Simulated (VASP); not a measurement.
# SrZn2N2: results and run times by method

The system is a crystal of composition SrZn2N2. A run at the r²SCAN level (15 atoms, 5×5×5 k mesh) took 46 min in VASP, with 1 MPI rank on an AMD EPYC (Zen 5).

Cell: 15 atoms, space group C2/m, edges of 6.109, 6.109 and 6.324 Å, angles of 90°, 90° and 116.8°, 14.04 Å³ per atom. Single points with forces, stress and field gradients, run with VASP 6.6.1. Settings: a 5×5×5 k mesh; no spin polarisation.
- PBE (plane waves to 520 eV with PAW (N, Sr_sv, Zn)): 16 min with 1 MPI rank on an Intel Xeon; gap 0.41 eV, pressure −0.2 GPa, largest force 0.009 eV/Å
- r²SCAN (plane waves to 580 eV with PAW (N, Sr_sv, Zn)): 46 min with 1 MPI rank on an AMD EPYC (Zen 5); gap 0.80 eV, pressure −3.7 GPa, largest force 0.192 eV/Å

No cost ratio is given, since the runs differ in hardware and settings. The time of r²SCAN includes a first step with PBE, which took 13 min.

Each step of the r²SCAN run was launched with `mpirun -np 1 vasp_std > vasp.out`.

Each time is the wall time of a single run on a shared host, where other jobs can slow it. Gaps are read on the k mesh, which can miss the band edges. Results belong to these settings; their convergence is not shown here.
